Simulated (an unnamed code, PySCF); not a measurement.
# How long does CCSD(T) take for CH5GeI?

CH5GeI (SMILES [CH3][GeH2][I]) has 8 atoms, and is taken here as neutral and with spin multiplicity 1. A run at the CCSD(T)/def2-TZVPP level (199 basis functions) needed 22 s in the unnamed code, on 4 threads of an Intel Xeon 6975P-C (Granite Rapids).

Neighbour distances: Ge–I 2.53 Å, Ge–C 1.94 Å, Ge–H 1.54 Å, C–H 1.09 Å. Single points, run with the unnamed code. Settings: core potential. Each one ran with 4 threads of an Intel Xeon 6975P-C (Granite Rapids).

| Method | Basis | Energy (hartree) | Correlation energy (hartree) | HOMO–LUMO gap (eV) | Dipole (D) | Wall time | Notes |
| --- | --- | --- | --- | --- | --- | --- | --- |
| LDA | def2-TZVPP (199 functions) | −2411.90078 | – | 4.57 | – | 0.55 s |  |
| revPBE-D4 | def2-TZVPP (199 functions) | −2415.76648 | – | 4.74 | – | 0.80 s |  |
| B97M-V | def2-TZVPP (199 functions) | −2415.48304 | – | 5.31 | – | 3.0 s |  |
| r²SCAN-D4 | def2-TZVPP (199 functions) | −2415.96694 | – | 5.24 | 2.28 | 1.6 s | also forces |
| BHLYP-D4 | def2-TZVPP (199 functions) | −2415.79834 | – | 8.52 | – | 1.2 s |  |
| HSE06-D4 | def2-TZVPP (199 functions) | −2415.58554 | – | 5.91 | – | 1.4 s |  |
| PBE0-D4 | def2-TZVPP (199 functions) | −2415.58979 | – | 6.68 | – | 1.2 s |  |
| B2PLYP | def2-TZVPP (199 functions) | −2415.30648 | – | – | – | 2.1 s | 14 frozen orbitals |
| MP2 | def2-QZVPP (378 functions) | −2414.29966 | −1.38374 | – | – | 7.5 s | 14 frozen orbitals |
| RPA@PBE | def2-TZVPP (199 functions) | −2414.16794 | −1.34460 | – | – | 2.4 s | 14 frozen orbitals |
| CCSD(T) | def2-TZVPP (199 functions) | −2413.82791 | −0.95723 | – | – | 22 s | 14 frozen orbitals |

At the same numerical settings on the same kind of machine, B2PLYP/def2-TZVPP took about 0.72 times as long as B97M-V/def2-TZVPP, RPA@PBE/def2-TZVPP about 0.80 times and CCSD(T)/def2-TZVPP about 7.3 times. A ratio under one can come from fewer iterations or a quieter host. No ratio to B97M-V/def2-TZVPP is drawn for MP2/def2-QZVPP, since the runs differ in settings.

Neighbour distances: Ge–I 2.53 Å, Ge–C 1.94 Å, Ge–H 1.54 Å, C–H 1.09 Å. Single points, computed with PySCF 2.14.0. Each run used 1 thread of an Intel Xeon at 2.7 GHz.

| Method | Basis | Energy (hartree) | Correlation energy (hartree) | HOMO–LUMO gap (eV) | Dipole (D) | Notes |
| --- | --- | --- | --- | --- | --- | --- |
| BLYP | 3-21G (72 functions) | −8997.88225 | – | 4.79 | 2.55 | also forces |
| HF | def2-SVP (97 functions) | −2412.55109 | – | 12.69 | 2.61 | core potential; also forces |
| PBE0 | def2-SVP (97 functions) | −2415.26736 | – | 6.74 | 2.37 | core potential; also forces |
| B2PLYP | 3-21G (72 functions) | −8996.65947 | – | – | – | 28 frozen orbitals |
| MP2 | def2-SVP (97 functions) | −2413.04989 | −0.49880 | – | – | 14 frozen orbitals; core potential; also forces |

The CCSD(T)/def2-TZVPP run was launched with `dft run in.yaml --threads 4 --pin off --events-out ev --progress --plain --max-ram 10444MiB`.

Each time is the wall time of a single run on a shared host, where other jobs can slow it. The times of the unnamed code are those of a development build of December 2026. Unless noted, its times include a search for a lower state from other starts. Results belong to these settings; their convergence is not shown here.
